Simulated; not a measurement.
# The cost of calculations on CH3ClSi2

CH3ClSi2 has 7 atoms, and is taken here as neutral and with spin multiplicity 1. A run at the CCSD(T)/def2-TZVPP level (199 basis functions) finished in 54 s, on 2 threads of an Arm Neoverse V2.

Neighbour distances include: Si–Cl 2.55 Å, Si–Si 2.20 Å, C–Cl 1.82 Å, Si–C 1.90 Å. Single points, computed with an electronic-structure code. Settings: def2-TZVPP (199 functions). Hardware for each run: 2 threads of an Arm Neoverse V2.
- PBE-D4: 2.5 s; energy −1078.52231 hartree
- r²SCAN-D4: 5.5 s; energy −1078.93619 hartree
- B3LYP-D4: 3.4 s; energy −1079.11263 hartree
- PBE0-D4: 3.8 s; energy −1078.61040 hartree, HOMO–LUMO gap 3.45 eV
- ωB97M-V: 11 s; energy −1078.96262 hartree
- CCSD(T) (16 frozen orbitals): 54 s; energy −1077.57368 hartree, correlation energy −0.66234 hartree

With matching settings and hardware, r²SCAN-D4 took about 2.2 times as long as PBE-D4, ωB97M-V about 4.4 times and CCSD(T) about 22 times.

The CCSD(T) run was launched with `dft run in.yaml --threads 2 --pin off --events-out ev --progress --plain --max-ram 4352MiB`.

Times are wall-clock times, each measured once on a shared host, where other jobs can slow it. The times of the program are those of a development build of December 2026. Unless noted, its times include a search for a lower state from other starts. The results hold for the settings shown, and need not be converged.
